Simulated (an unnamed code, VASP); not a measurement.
How long does r²SCAN take for GeS3?

The system is a crystal of composition GeS3. A relaxation of cell and atoms at the r²SCAN level (4 atoms, 10×10×10 k mesh) finished in 14 min in VASP, with 1 MPI rank on an AMD EPYC (Zen 5).

Starting cell: 4 atoms, space group Pm-3m, edges of 4.675 Å, angles of 90°, 25.54 Å³ per atom. Relaxation of cell and atoms, run with VASP 6.6.1. Settings: plane waves to 550 eV with PAW (Ge_d, S); a 10×10×10 k mesh; no spin polarisation. r²SCAN took 14 min with 1 MPI rank on an AMD EPYC (Zen 5). Result: relaxed volume 26.04 Å³/atom, no gap.

The time of r²SCAN includes a first relaxation with PBE, which took 2.8 min.

Starting cell: 4 atoms, space group Pm-3m, edges of 4.156 Å, angles of 90°, 17.95 Å³ per atom. Relaxation of cell and atoms, run with the unnamed code. Settings: plane waves to 420 eV with PAW; a 12×12×12 k mesh; no spin polarisation; PBE. Result: relaxed volume 17.63 Å³/atom, no gap.

Each step of the r²SCAN run was launched with:
    mpirun -np 1 vasp_std > vasp.out

Times are wall-clock times, each measured once on a host shared with other jobs, which makes it rough. Results belong to these settings; their convergence is not shown here.
